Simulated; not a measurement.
# CH2AgBrSi at 2 levels of theory: results, times and hardware

CH2AgBrSi (SMILES BrC[Si][Ag]) has 6 atoms, and is taken here as neutral and with spin multiplicity 1. A run at the r²SCAN-D4/def2-SVP level (105 basis functions) took 2.4 s, on 2 threads of an Arm Neoverse V1. Every run below took under ten seconds.

Neighbour distances: Ag–Si 2.41 Å, C–Br 1.98 Å, Si–C 1.96 Å, C–H 1.09 Å. Single points, run with an electronic-structure code. Each run used 2 threads of an Arm Neoverse V1.
- r²SCAN-D4 (def2-SVP, 105 functions; no search from other starts; core potential): 2.4 s; energy −3049.42312 hartree
- HF (STO-3G, 61 functions): 1.8 s; energy −8015.27801 hartree

No ratio is drawn from the two times, since the runs differ in settings.

The r²SCAN-D4/def2-SVP run was launched with `dft run input.yaml --threads 2 --pin off --max-ram 4350MiB --events-out events.jsonl --progress --plain --runs-dir runs`.

Times are wall-clock times, each measured once on a shared host, where other jobs can slow it. The times of the program are those of a development build of December 2026. Unless noted, its times include a search for a lower state from other starts. The results hold for the settings shown, and need not be converged.
